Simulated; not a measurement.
# GaNH3SeF2: results and run times by method

GaNH3SeF2 has 8 atoms, and is taken here with a charge of +1 and with spin multiplicity 1. A run at the r²SCAN-D4/def2-SVP level (121 basis functions) needed 2.5 s, on 2 threads of an Arm Neoverse V1. Every run below took under ten seconds.

Neighbour distances include: Se–F 2.13 Å, N–Se 1.70 Å, Ga–F 2.21 Å, F–H 0.95 Å. No bond of normal length joins GaNH2SeF and HF, which come within 2.50 Å. Single points, run with an electronic-structure code. Hardware for each run: 2 threads of an Arm Neoverse V1.

| Method | Basis | Energy (hartree) | Wall time | Notes |
| --- | --- | --- | --- | --- |
| r²SCAN-D4 | def2-SVP (121 functions) | −4581.54048 | 2.5 s | no search from other starts |
| HF | STO-3G (54 functions) | −4525.68294 | 3.3 s |  |

No cost ratio is given, since the runs differ in settings.

The r²SCAN-D4/def2-SVP run was launched with `dft run input.yaml --threads 2 --pin off --max-ram 4350MiB --events-out events.jsonl --progress --plain --runs-dir runs`.

Each time is the wall time of a single run on a host shared with other jobs, which makes it rough. The program was a development build of December 2026, and later builds may differ in speed. Unless noted, its times include a search for a lower state from other starts. Results belong to these settings; their convergence is not shown here.
